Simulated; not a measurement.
# Si2H5Cl: results and run times by method

Si2H5Cl has 8 atoms, and is taken here as neutral and with spin multiplicity 1. A run at the CCSD(T)/def2-TZVPP level (196 basis functions) needed 42 s, on 2 threads of an Arm Neoverse V1. Every run below took under a minute.

Neighbour distances: Si–Cl 2.11 Å, Si–H 1.48 to 1.73 Å. Single points, computed with an electronic-structure code. Each run used 2 threads of an Arm Neoverse V1.

| Method | Basis | Energy (hartree) | Correlation energy (hartree) | HOMO–LUMO gap (eV) | Wall time | Notes |
| --- | --- | --- | --- | --- | --- | --- |
| BLYP-D4 | def2-TZVPP (196 functions) | −1042.19654 | – | – | 2.2 s |  |
| PBE-D4 | def2-TZVPP (196 functions) | −1041.70809 | – | – | 2.1 s |  |
| B97M-V | def2-TZVPP (196 functions) | −1041.93215 | – | – | 10 s |  |
| r²SCAN-D4 | def2-TZVPP (196 functions) | −1042.11064 | – | – | 5.0 s |  |
| HF | STO-3G (32 functions) | −1028.64313 | – | – | 0.15 s |  |
| B3LYP-D4 | def2-TZVPP (196 functions) | −1042.27262 | – | – | 3.0 s |  |
| PBE0-D4 | def2-TZVPP (196 functions) | −1041.80206 | – | 5.15 | 3.4 s |  |
| ωB97M-V | def2-TZVPP (196 functions) | −1042.11717 | – | – | 11 s |  |
| B2PLYP | def2-TZVPP (196 functions) | −1041.81707 | – | – | 5.5 s | 15 frozen orbitals |
| MP2 | def2-QZVPP (360 functions) | −1040.79843 | −0.49137 | – | 18 s | 15 frozen orbitals |
| RPA@PBE | def2-TZVPP (196 functions) | −1041.07415 | −0.84771 | – | 4.5 s | 15 frozen orbitals |
| CCSD(T) | def2-TZVPP (196 functions) | −1040.80774 | −0.53164 | – | 42 s | 15 frozen orbitals |

With matching settings and hardware, B2PLYP/def2-TZVPP took about 2.6 times as long as PBE-D4/def2-TZVPP, RPA@PBE/def2-TZVPP about 2.1 times and CCSD(T)/def2-TZVPP about 20 times. No ratio to PBE-D4/def2-TZVPP is drawn for MP2/def2-QZVPP, since the runs differ in settings.

The CCSD(T)/def2-TZVPP run was launched with `dft run in.yaml --threads 2 --pin off --events-out ev --progress --plain --max-ram 4352MiB`.

Each time is the wall time of a single run on a host shared with other jobs, which makes it rough. The program was a development build of December 2026, and later builds may differ in speed. Unless noted, its times include a search for a lower state from other starts. The results hold for the settings shown, and need not be converged.
